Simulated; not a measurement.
# ScCuO2: results and run times by method

The system is a crystal of composition ScCuO2. A relaxation of cell and atoms at the r²SCAN+rVV10 level (8 atoms, 6×6×6 k mesh) finished in 38 s, on 4 threads of an Arm Neoverse V1. Every run below took under a minute.

Starting cell: 8 atoms, space group I4/mcm, edges of 4.638 Å, angles of 110.6°, 110.6° and 107.3°, 9.59 Å³ per atom. Relaxation of cell and atoms, computed with an electronic-structure code. Further output: fields on a grid. Settings: plane waves to 500 eV with PAW; a 6×6×6 k mesh; no spin polarisation. r²SCAN+rVV10 took 38 s on 4 threads of an Arm Neoverse V1. Result: relaxed volume 9.63 Å³/atom, gap 0.08 eV.

Starting cell: 8 atoms, space group I4/mcm, edges of 5.141 Å, angles of 104.8°, 104.8° and 119.2°, 12.78 Å³ per atom. Relaxation of cell and atoms, run with an electronic-structure code. Settings: plane waves to 420 eV with PAW; a 6×6×6 k mesh; no spin polarisation. PBEsol took 29 s on 4 threads of an Arm Neoverse V1. Result: relaxed volume 9.59 Å³/atom, gap 0.02 eV.

The r²SCAN+rVV10 run was launched with `dft run input.yaml --threads 4 --pin off --max-ram 4608MiB --backend cpu --events-out ev --progress --plain --runs-dir out`.

Times are wall-clock times, each measured once on a shared host, where other jobs can slow it. The times of the program are those of a development build of December 2026. Gaps are read on the k mesh, which can miss the band edges. The results hold for the settings shown, and need not be converged.
